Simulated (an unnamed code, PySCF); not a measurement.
C2H8O2Si at 14 levels of theory: results, times and hardware

C2H8O2Si (SMILES C[Si](C)(O)O) has 13 atoms, and is taken here as neutral and with spin multiplicity 1. A run at the CCSD(T)/def2-TZVPP level (278 basis functions) took 3.9 min in the unnamed code, on 4 threads of an Arm Neoverse V2.

Neighbour distances: Si–O 1.64 to 1.65 Å, Si–C 1.85 to 1.87 Å, O–H 0.96 Å, C–H 1.09 Å. Single points, computed with the unnamed code. Each one ran with 4 threads of an Arm Neoverse V2.

Method      Basis                       Energy (hartree)  Correlation energy (hartree)  HOMO–LUMO gap (eV)  Dipole (D)  Wall time  Notes
BLYP-D4     def2-TZVPP (278 functions)  −521.15099        –                             6.26                –           2.1 s
revPBE-D4   def2-TZVPP (278 functions)  −521.09767        –                             6.41                –           2.0 s
B97M-V      def2-TZVPP (278 functions)  −521.09766        –                             7.00                –           9.5 s
r²SCAN-D4   def2-TZVPP (278 functions)  −521.06804        –                             7.45                2.00        5.0 s      also forces
HSE06-D4    def2-TZVPP (278 functions)  −520.81863        –                             7.89                –           3.6 s
PBE0-D4     def2-TZVPP (278 functions)  −520.83776        –                             8.66                –           3.1 s
r²SCANh-D4  def2-TZVPP (278 functions)  −521.05534        –                             8.23                –           5.0 s
PBE-QIDH    def2-TZVPP (278 functions)  −520.72105        –                             –                   –           6.0 s      9 frozen orbitals
MP2         def2-QZVPP (538 functions)  −520.35723        −1.03302                      –                   –           26 s       9 frozen orbitals
RPA@PBE     def2-TZVPP (278 functions)  −520.80066        −1.55273                      –                   –           6.0 s      9 frozen orbitals
CCSD(T)     def2-TZVPP (278 functions)  −520.33937        −1.03588                      –                   –           3.9 min    9 frozen orbitals

At the same numerical settings on the same kind of machine, PBE-QIDH/def2-TZVPP took about 2.9 times as long as BLYP-D4/def2-TZVPP, RPA@PBE/def2-TZVPP about 2.9 times and CCSD(T)/def2-TZVPP about 110 times. No ratio to BLYP-D4/def2-TZVPP is drawn for r²SCAN-D4/def2-TZVPP or MP2/def2-QZVPP, since the runs differ in settings.

Another geometry was used too. Neighbour distances: Si–O 1.64 to 1.65 Å, Si–C 1.86 Å, O–H 0.96 Å, C–H 1.09 Å. NMR calculations, run with PySCF 2.14.0 (with in-house routines). Settings: pcSseg-2 (299 functions); density fitting. Hardware for each run: 1 thread of an Arm Neoverse V2.

Method  Mean C shielding (ppm)  Mean H shielding (ppm)  HOMO–LUMO gap (eV)
KT3     182.3                   31.31                   5.90
B97-2   184.3                   31.27                   7.88

Another geometry was used too. Neighbour distances: Si–O 1.69 Å, Si–C 1.87 Å, O–H 0.97 Å, C–H 1.11 Å. Single points, run with the unnamed code. Settings: def2-TZVP (209 functions); no search from other starts; started from an earlier run.

Method   Energy (hartree)  Correlation energy (hartree)  HOMO–LUMO gap (eV)  Wall time  Hardware                                            Notes
PBE-D4   −520.78811        –                             6.60                3.2 s      2 threads, AMD EPYC 7R13 (Zen 3)
CCSD(T)  −520.31072        −1.01790                      –                   19 s       1 × NVIDIA H100 + 2 threads, AMD EPYC 7R13 (Zen 3)  9 frozen orbitals

No cost ratio is given, since the runs differ in hardware. A busy host probably lengthened the run of CCSD(T).

The CCSD(T)/def2-TZVPP run was launched with:
    dft run in.yaml --threads 4 --pin off --events-out ev --progress --plain --max-ram 10444MiB

Each time is the wall time of a single run on a host shared with other jobs, which makes it rough. Other jobs may have used the GPU too. The unnamed code was a development build of December 2026, and later builds may differ in speed. Unless noted, its times include a search for a lower state from other starts. The results hold for the settings shown, and need not be converged.
